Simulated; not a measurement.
# Hf8CoO16 at 3 levels of theory: results, times and hardware

The system is a supercell of composition Hf8CoO16 with a charge of +1 per cell. A run at the HSE06 level (25 atoms, 1×1×1 shifted k mesh) needed 26 s, on one NVIDIA H100 GPU and 2 threads of an AMD EPYC 7R13 (Zen 3), building on an earlier run. Every run below took under a minute.

Cell: 25 atoms, edges of 7.471, 6.784 and 7.336 Å, angles of 63.8°, 65.7° and 61.7°, 11.36 Å³ per atom. Single points with forces, computed with an electronic-structure code. Settings: a 1×1×1 shifted k mesh; no spin polarisation. Hardware for each run: one NVIDIA H100 GPU and 2 threads of an AMD EPYC 7R13 (Zen 3).

| Method | Basis | Gap (eV) | Largest force (eV/Å) | Wall time | Notes |
| --- | --- | --- | --- | --- | --- |
| PBE | PAW (an earlier set), 550 eV | 1.39 | 0.012 | 8.0 s |  |
| r²SCAN | PAW (an earlier set), 500 eV | 1.97 | 0.183 | 5.1 s |  |
| HSE06 | PAW (an earlier set), 420 eV | 3.88 | 0.337 | 26 s | started from an earlier run; also populations and analysis of states |

No ratio to PBE is drawn for r²SCAN or HSE06, since the runs differ in settings. At one k point in this cell, the results of HSE06 may be off.

Each time is the wall time of a single run on a shared host, where other jobs can slow it. Other jobs may have used the GPU too. The program was a development build of December 2026, and later builds may differ in speed. Gaps lie between the cell's highest filled and lowest empty level on the k mesh. The 1×1×1 mesh is coarse, and a denser one would cost more. The results hold for the settings shown, and need not be converged.
